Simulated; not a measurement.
# Timings for C4H14BP: HF and r²SCAN

C4H14BP (SMILES CC[BH-]([PH3+])CC) has 20 atoms, and is taken here as neutral and with spin multiplicity 1. A run at the r²SCAN-D4/def2-SVP level (158 basis functions) needed 2.5 s, on 4 threads of an Arm Neoverse V1.

Neighbour distances include: B–P 1.96 Å, C–C 1.53 Å, B–C 1.63 to 1.64 Å, P–H 1.38 to 1.39 Å. Single points, run with an electronic-structure code. Hardware for each run: 4 threads of an Arm Neoverse V1.
- r²SCAN-D4 (def2-SVP, 158 functions; no search from other starts): 2.5 s; energy −526.64754 hartree
- HF (STO-3G, 48 functions): 0.20 s; energy −519.07294 hartree

No cost ratio is given, since the runs differ in settings.

The r²SCAN-D4/def2-SVP run was launched with `dft run input.yaml --threads 4 --pin off --max-ram 7830MiB --events-out events.jsonl --progress --plain --runs-dir runs`.

Each time is the wall time of a single run on a host shared with other jobs, which makes it rough. The times of the program are those of a development build of December 2026. Unless noted, its times include a search for a lower state from other starts. The results hold for the settings shown, and need not be converged.
